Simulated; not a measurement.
# Timings for AlBNH3F: r²SCAN, CCSD(T) and more

AlBNH3F (SMILES B=[NH+][AlH][F]) has 7 atoms, and is taken here with a charge of +1 and with spin multiplicity 1. A run at the CCSD(T)/def2-TZVP level (148 basis functions) finished in 14 s, on 1 thread of an Intel Xeon 6975P-C (Granite Rapids). Every run below took under a minute.

Neighbour distances include: Al–F 1.65 Å, Al–N 1.95 Å, B–N 1.31 Å, Al–H 1.55 Å. Single points, computed with an electronic-structure code. Hardware for each run: 1 thread of an Intel Xeon 6975P-C (Granite Rapids).

| Method | Basis | Energy (hartree) | Correlation energy (hartree) | HOMO–LUMO gap (eV) | Wall time | Notes |
| --- | --- | --- | --- | --- | --- | --- |
| PBE0 | def2-TZVPD (184 functions) | −423.27198 | – | 7.36 | 3.6 s | also forces |
| CCSD(T) | def2-TZVP (148 functions) | −422.82288 | −0.63619 | – | 14 s | 8 frozen orbitals |

No cost ratio is given, since the runs differ in settings.

Another geometry was used too. Neighbour distances include: Al–F 1.62 Å, Al–N 1.97 Å, B–N 1.29 Å, Al–H 1.49 Å. Single point, run with an electronic-structure code. Settings: def2-SVP (75 functions); no search from other starts. r²SCAN-D4 took 0.99 s on 1 thread of an Intel Xeon 6975P-C (Granite Rapids). Result: energy −423.15960 hartree, HOMO–LUMO gap 5.94 eV.

The CCSD(T)/def2-TZVP run was launched with `dft run input.yaml --threads 1 --pin off --max-ram 2610MiB --events-out events.jsonl --progress --plain --runs-dir runs`.

Times are wall-clock times, each measured once on a shared host, where other jobs can slow it. The program was a development build of December 2026, and later builds may differ in speed. Unless noted, its times include a search for a lower state from other starts. The results hold for the settings shown, and need not be converged.
